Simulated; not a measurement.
# C4H10GeO at 3 levels of theory: results, times and hardware

C4H10GeO (SMILES C[CH2][GeH2][C](C)=O) has 16 atoms, and is taken here as neutral and with spin multiplicity 1. A run at the CCSD(T)/def2-SVP level (152 basis functions) took 20 s, on 4 threads of an Intel Xeon Platinum 8375C (Ice Lake).

Neighbour distances include: Ge–C 1.97 to 2.04 Å, C–O 1.22 Å, C–C 1.51 to 1.53 Å, Ge–H 1.56 Å. Single points, run with an electronic-structure code. Hardware for each run: 4 threads of an Intel Xeon Platinum 8375C (Ice Lake).
- MP2 (def2-TZVPP, 343 functions; 14 frozen orbitals): 6.9 s; energy −2308.77826 hartree, correlation energy −1.17978 hartree
- CCSD(T) (def2-SVP, 152 functions; 14 frozen orbitals): 20 s; energy −2308.14093 hartree, correlation energy −1.07061 hartree

No cost ratio is given, since the runs differ in settings.

Another geometry was used too. Neighbour distances include: Ge–C 1.99 to 2.02 Å, C–O 1.20 Å, C–C 1.50 to 1.52 Å, Ge–H 1.51 to 1.52 Å. Single point, computed with an electronic-structure code. Settings: def2-SVP (152 functions); no search from other starts. r²SCAN-D4 took 1.3 s on 4 threads of an Intel Xeon Platinum 8375C (Ice Lake). Result: energy −2310.07935 hartree.

The CCSD(T)/def2-SVP run was launched with `dft run input.yaml --threads 4 --pin off --max-ram 7830MiB --events-out events.jsonl --progress --plain --runs-dir runs`.

Times are wall-clock times, each measured once on a shared host, where other jobs can slow it. The times of the program are those of a development build of December 2026. Unless noted, its times include a search for a lower state from other starts. Results belong to these settings; their convergence is not shown here.
